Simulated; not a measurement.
# The cost of calculations on MgSiNH4OF

MgSiNH4OF has 9 atoms, and is taken here as neutral and with spin multiplicity 1. A run at the r²SCAN-D4/def2-SVP level (98 basis functions) took 2.3 s, on 2 threads of an Arm Neoverse V1.

Neighbour distances include: Mg–Si 2.77 Å, Si–O 1.61 Å, Mg–F 1.77 Å, Si–N 1.63 Å. Single points, run with an electronic-structure code. Each run used 2 threads of an Arm Neoverse V1.
- r²SCAN-D4 (def2-SVP, 98 functions; no search from other starts): 2.3 s; energy −721.36681 hartree
- HF (STO-3G, 37 functions): 0.16 s; energy −710.61335 hartree

No ratio is drawn from the two times, since the runs differ in settings.

The r²SCAN-D4/def2-SVP run was launched with `dft run input.yaml --threads 2 --pin off --max-ram 4350MiB --events-out events.jsonl --progress --plain --runs-dir runs`.

Times are wall-clock times, each measured once on a shared host, where other jobs can slow it. The program was a development build of December 2026, and later builds may differ in speed. Unless noted, its times include a search for a lower state from other starts. Results belong to these settings; their convergence is not shown here.
